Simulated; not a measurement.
# What PBE0 and CCSD(T) cost for C2H3FInNa

C2H3FInNa has 8 atoms, and is taken here as neutral and with spin multiplicity 1. A run at the CCSD(T)/def2-SVP level (98 basis functions) took 12 s, on 2 threads of an Arm Neoverse V1.

Neighbour distances include: Na–In 3.26 Å, In–F 2.12 Å, In–C 2.25 Å, Na–F 2.03 Å. Single points, run with an electronic-structure code. Settings: core potential. Each one ran with 2 threads of an Arm Neoverse V1.

| Method | Basis | Energy (hartree) | Correlation energy (hartree) | HOMO–LUMO gap (eV) | Dipole (D) | Wall time | Notes |
| --- | --- | --- | --- | --- | --- | --- | --- |
| PBE0 | def2-TZVPD (232 functions) | −530.07488 | – | 6.09 | 6.87 | 11 s | also forces |
| MP2 | def2-TZVPP (217 functions) | −529.11232 | −1.03356 | – | – | 6.0 s | 8 frozen orbitals |
| CCSD(T) | def2-SVP (98 functions) | −528.39540 | −0.59537 | – | – | 12 s | 8 frozen orbitals |

No ratio to PBE0/def2-TZVPD is drawn for MP2/def2-TZVPP or CCSD(T)/def2-SVP, since the runs differ in settings.

The CCSD(T)/def2-SVP run was launched with `dft run input.yaml --threads 2 --pin off --max-ram 4350MiB --events-out events.jsonl --progress --plain --runs-dir runs`.

Each time is the wall time of a single run on a host shared with other jobs, which makes it rough. The times of the program are those of a development build of December 2026. Unless noted, its times include a search for a lower state from other starts. Results belong to these settings; their convergence is not shown here.
